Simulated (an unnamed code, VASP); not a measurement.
# B18O28: results and run times by method

The system is a supercell of composition B18O28 with a charge of +1 per cell. A run at the HSE06 level (46 atoms, 1×1×1 shifted k mesh) finished in 60 s in the unnamed code, on 8 threads of an Arm Neoverse V2, building on an earlier run.

Cell: 46 atoms, edges of 7.531, 7.531 and 8.366 Å, angles of 90°, 90° and 120°, 8.93 Å³ per atom. Single points with forces, computed with the unnamed code. Settings: a 1×1×1 shifted k mesh; spin-polarised; total moment held. Each one ran with 8 threads of an Arm Neoverse V2.
- LDA (plane waves to 420 eV with PAW (an earlier set)): 4.6 s; gap 0.92 eV, largest force 0.443 eV/Å, net moment 1.00 μB
- r²SCAN (plane waves to 500 eV with PAW (an earlier set)): 9.7 s; gap 1.67 eV, largest force 0.335 eV/Å, net moment 1.00 μB
- HSE06 (plane waves to 420 eV with PAW (an earlier set); started from an earlier run; also populations, field gradients and analysis of states): 60 s; gap 3.16 eV, largest force 1.598 eV/Å, net moment 1.00 μB

No ratio to LDA is drawn for r²SCAN or HSE06, since the runs differ in settings. From LDA to HSE06 the gap goes from 0.92 to 3.16 eV.

Cell: 46 atoms, edges of 7.531, 7.531 and 8.366 Å, angles of 90°, 90° and 120°, 8.93 Å³ per atom. Its atoms' positions may differ from those above. Single points with forces, stress and populations, run with VASP 6.6.1. Settings: plane waves to 520 eV with PAW (B, O); a 1×1×1 shifted k mesh; spin-polarised; symmetry off; total moment held. Each run used one NVIDIA H100 GPU and 1 MPI rank on an AMD EPYC 7R13 (Zen 3).
- PBEsol (also field gradients): largest force 0.480 eV/Å, net moment 1.00 μB
- PBE0 (PRECFOCK = Fast): largest force 1.029 eV/Å, net moment 1.00 μB

The HSE06 run was launched with `dft run input.yaml --threads 8 --pin off --max-ram 19783MiB --backend cpu --events-out ev --progress --plain --runs-dir out`.

Each time is the wall time of a single run on a host shared with other jobs, which makes it rough. Other jobs may have used the GPU too. The times of the unnamed code are those of a development build of December 2026. With spin, its times can include a search for a lower state. Gaps lie between the cell's highest filled and lowest empty level on the k mesh. The 1×1×1 mesh is coarse, and a denser one would cost more. The results hold for the settings shown, and need not be converged.
